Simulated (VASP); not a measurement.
# ZnN4H8Cl2: results and run times by method

The system is a disordered cell of composition ZnN4H8Cl2. A run at the r²SCAN level (15 atoms, 3×4×4 shifted k mesh) finished in 11 min in VASP, with 1 MPI rank on an AMD EPYC 7R13 (Zen 3).

Cell: 15 atoms, edges of 4.939, 6.382 and 4.736 Å, angles of 100.8°, 81.9° and 94.2°, 9.67 Å³ per atom. Single point with forces, stress and fields on a grid, computed with VASP 6.6.1. Settings: plane waves to 520 eV with PAW (Cl, H, N, Zn); a 4×3×4 shifted k mesh; no spin polarisation. PBE took 3.3 min with 1 MPI rank on an Intel Xeon 6975P-C (Granite Rapids). Result: no gap, pressure −13.9 GPa, largest force 2.643 eV/Å.

The forces show that the atoms are well away from equilibrium.

Another structure of this composition: 15 atoms, edges of 6.028, 5.144 and 5.080 Å, angles of 82.2°, 88.8° and 77.2°, 10.14 Å³ per atom. Single point with forces and stress, computed with VASP 6.6.1. Settings: plane waves to 520 eV with PAW (Cl, H, N, Zn); a 3×4×4 shifted k mesh; no spin polarisation. r²SCAN took 11 min with 1 MPI rank on an AMD EPYC 7R13 (Zen 3). Result: no gap, pressure −17.1 GPa, largest force 3.705 eV/Å.

The forces show that the atoms are well away from equilibrium. The time of r²SCAN includes a first step with PBE, which took 2.9 min.

Each step of the r²SCAN run was launched with `mpirun -np 1 vasp_std > vasp.out`.

Times are wall-clock times, each measured once on a shared host, where other jobs can slow it. Results belong to these settings; their convergence is not shown here.
